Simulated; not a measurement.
The cost of calculations on BSiNH

BSiNH has 4 atoms, and is taken here as neutral and with spin multiplicity 2. A run at the CCSD(T)/def2-QZVPP level (214 basis functions) needed 3.4 min, on 4 threads of an Arm Neoverse V1. Every run below took under five minutes.

Neighbour distances: Si–N 1.71 Å, B–N 1.26 Å, Si–H 1.53 Å. Single points, run with an electronic-structure code.

Method         Basis                       Energy (hartree)  Correlation energy (hartree)  Dipole (D)  Wall time  Hardware                                            Notes
LDA            cc-pVDZ (51 functions)      −367.69137        –                             –           2.3 s      1 thread, Arm Neoverse V1                           unrestricted
PBE            cc-pVDZ (51 functions)      −369.33328        –                             –           4.7 s      1 thread, Arm Neoverse V1                           unrestricted
r²SCAN         cc-pVDZ (51 functions)      −369.51318        –                             1.04        11 s       1 thread, Arm Neoverse V1                           unrestricted; also forces
HF             cc-pVDZ (51 functions)      −368.57078        –                             –           1.7 s      1 thread, Arm Neoverse V1                           unrestricted
B3LYP          cc-pVDZ (51 functions)      −369.61084        –                             –           2.7 s      1 thread, Arm Neoverse V1                           unrestricted
PBE0           cc-pVDZ (51 functions)      −369.36285        –                             1.07        3.4 s      1 thread, Arm Neoverse V1                           unrestricted; also forces
ωB97M-V        cc-pVDZ (51 functions)      −369.54247        –                             1.14        10 s       1 thread, Arm Neoverse V1                           unrestricted; also forces
B2PLYP         cc-pVDZ (51 functions)      −369.38396        –                             –           7.5 s      1 thread, Arm Neoverse V1                           7 frozen orbitals; unrestricted
MP2            cc-pVDZ (51 functions)      −368.85333        −0.28255                      –           3.6 s      1 thread, Arm Neoverse V1                           7 frozen orbitals; unrestricted
RPA@PBE        cc-pVDZ (51 functions)      −369.03875        −0.50412                      –           7.0 s      1 thread, Arm Neoverse V1                           7 frozen orbitals; unrestricted
MRCISD+Q(9,9)  cc-pVDZ (51 functions)      −368.89784        –                             –           28 s       1 thread, Arm Neoverse V1                           frozen core; restricted open-shell
BCCD           cc-pVDZ (51 functions)      −368.88462        −0.31384                      –           17 s       1 thread, Arm Neoverse V1                           7 frozen orbitals; unrestricted
CCSD(T)        def2-TZVPP (118 functions)  −369.00276        −0.39407                      –           28 s       1 × NVIDIA H100 + 2 threads, AMD EPYC 7R13 (Zen 3)  7 frozen orbitals; unrestricted
CCSD(T)        def2-QZVPP (214 functions)  −369.03773        −0.41683                      –           3.4 min    4 threads, Arm Neoverse V1                          7 frozen orbitals; unrestricted
CCSDT(Q)       cc-pVDZ (51 functions)      −368.90132        −0.33584                      –           88 s       1 thread, Arm Neoverse V1                           7 frozen orbitals; restricted open-shell

No ratio to PBE/cc-pVDZ is drawn for the higher levels, because of different hardware or settings or searches for a lower state. ⟨S²⟩ of the unrestricted determinant reaches 1.11, against 0.75 for a pure spin state. MP2/cc-pVDZ gives 90 % of the correlation energy of BCCD/cc-pVDZ. The T1 diagnostic reaches 0.075, so coupled cluster is less dependable here than usual.

The CCSD(T)/def2-QZVPP run was launched with:
    dft run in.yaml --threads 4 --pin off --events-out ev --progress --plain --max-ram 9574MiB

Times are wall-clock times, each measured once on a shared host, where other jobs can slow it. Other jobs may have used the GPU too. The program was a development build of December 2026, and later builds may differ in speed. Unless noted, its times include a search for a lower state from other starts. The results hold for the settings shown, and need not be converged.
